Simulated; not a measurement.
# How long does CCSD(T) take for CH10N2Si3?

CH10N2Si3 has 16 atoms, and is taken here as neutral and with spin multiplicity 1. A run at the CCSD(T)/def2-SVP level (146 basis functions) took 19 s, on 4 threads of an Arm Neoverse V1.

Neighbour distances include: Si–Si 2.56 Å, Si–N 1.76 to 1.77 Å, Si–C 1.88 to 1.89 Å, Si–H 1.51 Å. Single points, computed with an electronic-structure code. Each run used 4 threads of an Arm Neoverse V1.
- MP2 (def2-TZVPP, 359 functions; 18 frozen orbitals): 9.3 s; energy −1020.55424 hartree, correlation energy −0.96074 hartree
- CCSD(T) (def2-SVP, 146 functions; 18 frozen orbitals): 19 s; energy −1019.96478 hartree, correlation energy −0.86765 hartree

No ratio is drawn from the two times, since the runs differ in settings.

Another geometry was used too. Neighbour distances include: Si–Si 2.60 Å, Si–N 1.74 Å, Si–C 1.89 Å, Si–H 1.46 to 1.47 Å. Single point, computed with an electronic-structure code. Settings: def2-SVP (146 functions); no search from other starts. r²SCAN-D4 took 2.1 s on 4 threads of an Arm Neoverse V1. Result: energy −1021.63785 hartree.

The CCSD(T)/def2-SVP run was launched with `dft run input.yaml --threads 4 --pin off --max-ram 7830MiB --events-out events.jsonl --progress --plain --runs-dir runs`.

Times are wall-clock times, each measured once on a shared host, where other jobs can slow it. The program was a development build of December 2026, and later builds may differ in speed. Unless noted, its times include a search for a lower state from other starts. The results hold for the settings shown, and need not be converged.
